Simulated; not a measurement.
# What PBE and r²SCAN cost for KMnAs

The system is a crystal of composition KMnAs. A run at the r²SCAN level (6 atoms, 8×8×6 k mesh) needed 4.0 min, on 2 threads of an Arm Neoverse V2.

Cell: 6 atoms, space group P4/nmm, edges of 3.896, 3.896 and 10.793 Å, angles of 90°, 27.31 Å³ per atom. Single points with forces, stress, bands on a path, DOS, Bader charges, populations and fields on a grid, computed with an electronic-structure code. Settings: an 8×8×6 k mesh; spin-polarised.

| Method | Basis | Gap (eV) | Pressure (GPa) | Largest force (eV/Å) | Net moment (μB) | Wall time | Hardware | Notes |
| --- | --- | --- | --- | --- | --- | --- | --- | --- |
| LDA | PAW, 420 eV | none | −4.8 | 0.739 | 3.65 | 2.3 min | 2 threads, Arm Neoverse V2 |  |
| PBE | PAW, 420 eV | none | 0.0 | 0.000 | 4.11 | 2.5 min | 2 threads, Arm Neoverse V1 | started from an earlier run |
| r²SCAN | PAW, 500 eV | none | 4.9 | 0.887 | 6.92 | 4.0 min | 2 threads, Arm Neoverse V2 |  |

No ratio to PBE is drawn for r²SCAN, since the runs differ in hardware and settings.

The r²SCAN run was launched with `dft run input.yaml --threads 2 --pin off --max-ram 5120MiB --backend cpu --events-out ev --progress --plain --runs-dir out`.

Each time is the wall time of a single run on a host shared with other jobs, which makes it rough. The program was a development build of December 2026, and later builds may differ in speed. With spin, its times can include a search for a lower state. Some runs may not have reached the lowest state. The results hold for the settings shown, and need not be converged.
